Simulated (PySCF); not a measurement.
# What CAM-B3LYP and PBE0 cost for C7H10Ge

C7H10Ge (SMILES CC#CC1=C[CH2][GeH2][CH2]1) has 18 atoms, and is taken here as neutral and with spin multiplicity 1. An NMR calculation at the PBE0/pcSseg-1 level (210 basis functions) needed 30 s in PySCF, on 1 thread of an Arm Neoverse V2. Every run below took under a minute.

Neighbour distances: Ge–C 1.97 Å, C–C 1.22 to 1.52 Å, Ge–H 1.54 Å, C–H 1.10 Å. NMR calculations, run with PySCF 2.14.0 (with in-house routines). Settings: pcSseg-1 (210 functions); density fitting. Hardware for each run: 1 thread of an Arm Neoverse V2.
- CAM-B3LYP: 42 s; mean C shielding 110.1 ppm, mean H shielding 28.57 ppm, HOMO–LUMO gap 8.33 eV
- PBE0 (continuum solvent, methanol): 30 s; mean C shielding 112.3 ppm, mean H shielding 28.31 ppm, HOMO–LUMO gap 6.01 eV

No cost ratio is given, since the runs differ in settings.

Times are wall-clock times, each measured once on a shared host, where other jobs can slow it. Results belong to these settings; their convergence is not shown here.
